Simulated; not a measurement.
# How long does PBE0 take for NbH4?

NbH4 has 5 atoms, and is taken here with a charge of −1 and with spin multiplicity 3, which need not be its ground state. A run at the PBE0-D4/def2-TZVPD level (76 basis functions) finished in 0.60 s, on 4 threads of an Intel Xeon Platinum 8488C (Sapphire Rapids).

Neighbour distances: Nb–H 1.76 Å. Single points, run with an electronic-structure code. Settings: def2-TZVPD (76 functions); unrestricted; no search from other starts; core potential. Each run used 4 threads of an Intel Xeon Platinum 8488C (Sapphire Rapids).

| Method | Energy (hartree) | Wall time | Notes |
| --- | --- | --- | --- |
| PBE-D4 | −59.31460 | 0.50 s | started from an earlier run |
| r²SCAN-D4 | −59.33112 | 0.95 s | started from an earlier run |
| PBE0-D4 | −59.28858 | 0.60 s |  |

No ratio to PBE-D4 is drawn for r²SCAN-D4 or PBE0-D4, because of different settings or a start from an earlier run. The highest filled level lies above zero in at least one run, where the extra charge is then held only by the finite basis.

The PBE0-D4 run was launched with `dft run in.yaml --threads 4 --pin off --events-out ev --progress --plain --max-ram 3916MiB`.

Each time is the wall time of a single run on a shared host, where other jobs can slow it. The times of the program are those of a development build of December 2026. The results hold for the settings shown, and need not be converged.
